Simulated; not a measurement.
# How long does CCSDT(Q) take for GaAlSiH?

GaAlSiH has 4 atoms, and is taken here as neutral and with spin multiplicity 6, which need not be its ground state. A run at the CCSDT(Q)/cc-pVDZ level (68 basis functions) finished in 78 s, on 1 thread of an Arm Neoverse V1. Every run below took under five minutes.

Neighbour distances: Ga–Al 2.64 Å, Al–Si 2.39 Å, Al–H 1.81 Å. Single points, run with an electronic-structure code. Settings: cc-pVDZ (68 functions); unrestricted. Hardware for each run: 1 thread of an Arm Neoverse V1.

| Method | Energy (hartree) | Correlation energy (hartree) | Wall time | Notes |
| --- | --- | --- | --- | --- |
| PBE | −2456.59279 | – | 10 s |  |
| revPBE | −2456.92292 | – | 10 s |  |
| r²SCAN | −2457.10048 | – | 16 s |  |
| HF | −2454.51318 | – | 4.3 s |  |
| B3LYP | −2457.24221 | – | 6.0 s |  |
| PBE0 | −2456.67659 | – | 6.5 s |  |
| ωB97M-V | −2457.00099 | – | 30 s |  |
| PBE-QIDH | −2456.07982 | – | 5.5 s | 24 frozen orbitals |
| RPA@PBE | −2454.79618 | −0.33210 | 14 s | 24 frozen orbitals |
| CCSD(T) | −2454.70234 | −0.18916 | 25 s | 24 frozen orbitals |
| CCSDT(Q) | −2454.70562 | −0.19244 | 78 s | 24 frozen orbitals |

No ratio to PBE is drawn for the higher levels, because of searches for a lower state. CCSDT(Q) lies 3.28 millihartree below CCSD(T). The T1 diagnostic reaches 0.054, so coupled cluster is less dependable here than usual.

The CCSDT(Q) run was launched with `dft run in.yaml --threads 1 --pin off --events-out ev --progress --plain --max-ram 2393MiB`.

Times are wall-clock times, each measured once on a shared host, where other jobs can slow it. The program was a development build of December 2026, and later builds may differ in speed. Unless noted, its times include a search for a lower state from other starts. Results belong to these settings; their convergence is not shown here.
